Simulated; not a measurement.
# The cost of calculations on AgSi216

The system is a supercell of composition AgSi216 with a charge of +1 per cell. A run at the HSE06 level (217 atoms, 1×1×1 k mesh) finished in 10 min, on one NVIDIA H100 GPU and 4 threads of an AMD EPYC 7R13 (Zen 3).

Cell: 217 atoms, edges of 16.298 Å, angles of 90°, 19.95 Å³ per atom. Single points with forces, populations and analysis of states, computed with an electronic-structure code. Settings: no spin polarisation. Hardware for each run: one NVIDIA H100 GPU and 4 threads of an AMD EPYC 7R13 (Zen 3).

| Method | Basis | k mesh | Gap (eV) | Largest force (eV/Å) | Wall time | Notes |
| --- | --- | --- | --- | --- | --- | --- |
| PBE | PAW, 420 eV | 1×1×1 shifted | 0.82 | 0.090 | 27 s | symmetry off |
| PBEsol | PAW, 420 eV | 1×1×1 | 0.40 | 0.046 | 26 s |  |
| r²SCAN | PAW, 500 eV | 1×1×1 shifted | 1.02 | 0.065 | 40 s | symmetry off |
| HSE06 | PAW, 420 eV | 1×1×1 | 1.09 | 0.094 | 10 min |  |

No ratio to PBE is drawn for r²SCAN or HSE06, since the runs differ in settings. The gap is 0.69 eV wider with HSE06 than with PBEsol.

The HSE06 run was launched with `dft run in.yaml --threads 4 --pin off --max-ram 61750MiB --runs-dir r --events-out ev --progress --plain --backend cuda --devices 0, --max-vram 37GiB`.

Times are wall-clock times, each measured once on a host shared with other jobs, which makes it rough. Other jobs may have used the GPU too. The program was a development build of December 2026, and later builds may differ in speed. Gaps lie between the cell's highest filled and lowest empty level on the k mesh. Results belong to these settings; their convergence is not shown here.
